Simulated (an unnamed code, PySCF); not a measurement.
# What r²SCAN cost for C2H4N2SSi

C2H4N2SSi (SMILES [SiH3]c1csnn1) has 10 atoms, and is taken here as neutral and with spin multiplicity 1.

Neighbour distances include: N–S 1.67 Å, C–S 1.71 Å, Si–C 1.88 Å, N–N 1.25 Å. Single points, run with the unnamed code. Each run used 2 threads of an Intel Xeon at 2.7 GHz.
- r²SCAN-D4 (def2-SVP, 112 functions; no search from other starts): 2.9 s; energy −875.24164 hartree
- HF (STO-3G, 42 functions): 0.41 s; energy −863.35820 hartree

No ratio is drawn from the two times, since the runs differ in settings.

Another geometry was used too. Neighbour distances include: N–S 1.66 Å, C–S 1.71 Å, Si–C 1.88 Å, N–N 1.25 Å. NMR calculation with field gradients and fields on a grid, computed with PySCF 2.14.0 (with in-house routines). Settings: pcSseg-1 (136 functions); density fitting; PBE0. Result: mean C shielding 33.6 ppm, mean H shielding 25.93 ppm, HOMO–LUMO gap 5.91 eV.

The r²SCAN-D4/def2-SVP run was launched with `dft run input.yaml --threads 2 --pin off --max-ram 4350MiB --events-out events.jsonl --progress --plain --runs-dir runs`.

Times are wall-clock times, each measured once on a host shared with other jobs, which makes it rough. The unnamed code was a development build of December 2026, and later builds may differ in speed. Unless noted, its times include a search for a lower state from other starts. The results hold for the settings shown, and need not be converged.
